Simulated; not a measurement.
# C3H4OS at 12 levels of theory: results, times and hardware

C3H4OS (SMILES C=C(S)C=O) has 9 atoms, and is taken here as neutral and with spin multiplicity 1. A run at the CCSD(T)/def2-TZVPP level (222 basis functions) needed 44 s, on 2 threads of an Intel Xeon 6975P-C (Granite Rapids).

Neighbour distances include: C–S 1.75 Å, C–O 1.20 Å, C–C 1.33 to 1.49 Å, S–H 1.34 Å. Single points, computed with an electronic-structure code. Each run used 2 threads of an Intel Xeon 6975P-C (Granite Rapids).

| Method | Basis | Energy (hartree) | Correlation energy (hartree) | HOMO–LUMO gap (eV) | Dipole (D) | Wall time | Notes |
| --- | --- | --- | --- | --- | --- | --- | --- |
| LDA | def2-TZVPP (222 functions) | −587.20679 | – | 2.65 | – | 1.1 s |  |
| BLYP-D4 | def2-TZVPP (222 functions) | −590.15203 | – | 2.73 | – | 1.9 s |  |
| B97M-V | def2-TZVPP (222 functions) | −590.07274 | – | 3.21 | – | 6.0 s |  |
| r²SCAN-D4 | def2-TZVPP (222 functions) | −590.05993 | – | 3.08 | 1.58 | 4.3 s | also forces |
| HF | def2-mTZVPP (128 functions) | −588.35458 | – | – | – | 0.65 s |  |
| CAM-B3LYP-D4 | def2-TZVPP (222 functions) | −590.11647 | – | 7.22 | – | 2.7 s |  |
| HSE06-D4 | def2-TZVPP (222 functions) | −589.81776 | – | 4.03 | – | 3.0 s |  |
| PBE0-D4 | def2-TZVPP (222 functions) | −589.83540 | – | 4.81 | – | 2.6 s |  |
| B2PLYP | def2-TZVPP (222 functions) | −589.91276 | – | – | – | 5.0 s | 9 frozen orbitals |
| MP2 | def2-QZVPP (418 functions) | −589.33966 | −0.94515 | – | – | 21 s | 9 frozen orbitals |
| RPA@PBE | def2-TZVPP (222 functions) | −589.73251 | −1.41843 | – | – | 5.5 s | 9 frozen orbitals |
| CCSD(T) | def2-TZVPP (222 functions) | −589.33278 | −0.95791 | – | – | 44 s | 9 frozen orbitals |

On like hardware and at like settings, B2PLYP/def2-TZVPP took about 4.5 times as long as LDA/def2-TZVPP, RPA@PBE/def2-TZVPP about 5.0 times and CCSD(T)/def2-TZVPP about 40 times. No ratio to LDA/def2-TZVPP is drawn for r²SCAN-D4/def2-TZVPP or MP2/def2-QZVPP, since the runs differ in settings.

The CCSD(T)/def2-TZVPP run was launched with `dft run in.yaml --threads 2 --pin off --events-out ev --progress --plain --max-ram 4352MiB`.

Each time is the wall time of a single run on a shared host, where other jobs can slow it. The times of the program are those of a development build of December 2026. Unless noted, its times include a search for a lower state from other starts. The results hold for the settings shown, and need not be converged.
